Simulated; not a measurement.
# C2H4AlN at 11 levels of theory: results, times and hardware

C2H4AlN (SMILES C#[C][AlH][NH2]) has 8 atoms, and is taken here as neutral and with spin multiplicity 1. A run at the CCSD(T)/def2-TZVPP level (191 basis functions) needed 41 s, on 2 threads of an Arm Neoverse V1. Every run below took under a minute.

Neighbour distances include: Al–N 1.76 Å, Al–C 1.91 Å, C–C 1.21 Å, Al–H 1.58 Å. Single points, run with an electronic-structure code. Hardware for each run: 2 threads of an Arm Neoverse V1.

| Method | Basis | Energy (hartree) | Correlation energy (hartree) | HOMO–LUMO gap (eV) | Dipole (D) | Wall time | Notes |
| --- | --- | --- | --- | --- | --- | --- | --- |
| BLYP-D4 | def2-TZVPP (191 functions) | −375.81257 | – | 4.48 | – | 2.1 s |  |
| revPBE-D4 | def2-TZVPP (191 functions) | −375.76175 | – | 4.53 | – | 1.9 s |  |
| B97M-V | def2-TZVPP (191 functions) | −375.78059 | – | 4.97 | – | 8.5 s |  |
| r²SCAN-D4 | def2-TZVPP (191 functions) | −375.73539 | – | 5.02 | 1.17 | 4.5 s | also forces |
| BHLYP-D4 | def2-TZVPP (191 functions) | −375.77146 | – | 8.69 | – | 2.5 s |  |
| HSE06-D4 | def2-TZVPP (191 functions) | −375.55000 | – | 5.85 | – | 2.8 s |  |
| PBE0-D4 | def2-TZVPP (191 functions) | −375.56376 | – | 6.63 | – | 2.5 s |  |
| PBE-QIDH | def2-TZVPP (191 functions) | −375.45301 | – | – | – | 4.7 s | 8 frozen orbitals |
| MP2 | def2-QZVPP (361 functions) | −375.13062 | −0.63112 | – | – | 15 s | 8 frozen orbitals |
| RPA@PBE | def2-TZVPP (191 functions) | −375.41578 | −0.96927 | – | – | 5.5 s | 8 frozen orbitals |
| CCSD(T) | def2-TZVPP (191 functions) | −375.12987 | −0.64361 | – | – | 41 s | 8 frozen orbitals |

On like hardware and at like settings, PBE-QIDH/def2-TZVPP took about 2.2 times as long as BLYP-D4/def2-TZVPP, RPA@PBE/def2-TZVPP about 2.6 times and CCSD(T)/def2-TZVPP about 19 times. No ratio to BLYP-D4/def2-TZVPP is drawn for r²SCAN-D4/def2-TZVPP or MP2/def2-QZVPP, since the runs differ in settings.

The CCSD(T)/def2-TZVPP run was launched with `dft run in.yaml --threads 2 --pin off --events-out ev --progress --plain --max-ram 4352MiB`.

Times are wall-clock times, each measured once on a host shared with other jobs, which makes it rough. The times of the program are those of a development build of December 2026. Unless noted, its times include a search for a lower state from other starts. The results hold for the settings shown, and need not be converged.
